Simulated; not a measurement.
# Ga8As9H24: results and run times by method

Ga8As9H24 has 41 atoms, and is taken here as neutral and with spin multiplicity 2. A run at the PBE0-D4/def2-TZVP level (960 basis functions) finished in 26 s, on one NVIDIA H100 GPU and 11 threads of an AMD EPYC 7R13 (Zen 3). Every run below took under a minute.

Neighbour distances: Ga–As 2.43 to 2.57 Å, As–H 1.52 to 1.53 Å, Ga–H 1.57 to 1.59 Å. Single points, computed with an electronic-structure code. Settings: def2-TZVP (960 functions); unrestricted; no search from other starts; density fitting. Hardware for each run: one NVIDIA H100 GPU and 11 threads of an AMD EPYC 7R13 (Zen 3).
- PBE-D4 (started from an earlier run): 11 s; energy −35531.17382 hartree
- LC-ωPBE (started from an earlier run): 22 s; energy −35531.73696 hartree
- PBE0-D4: 26 s; energy −35532.09845 hartree

No ratio to PBE-D4 is drawn for LC-ωPBE or PBE0-D4, because of different settings or a start from an earlier run.

The PBE0-D4 run was launched with `dft run in.yaml --threads 11 --pin off --events-out ev --progress --plain --max-ram 166912MiB --backend cuda --devices 0, --max-vram 75GiB`.

Each time is the wall time of a single run on a shared host, where other jobs can slow it. The times of the program are those of a development build of December 2026. The results hold for the settings shown, and need not be converged.
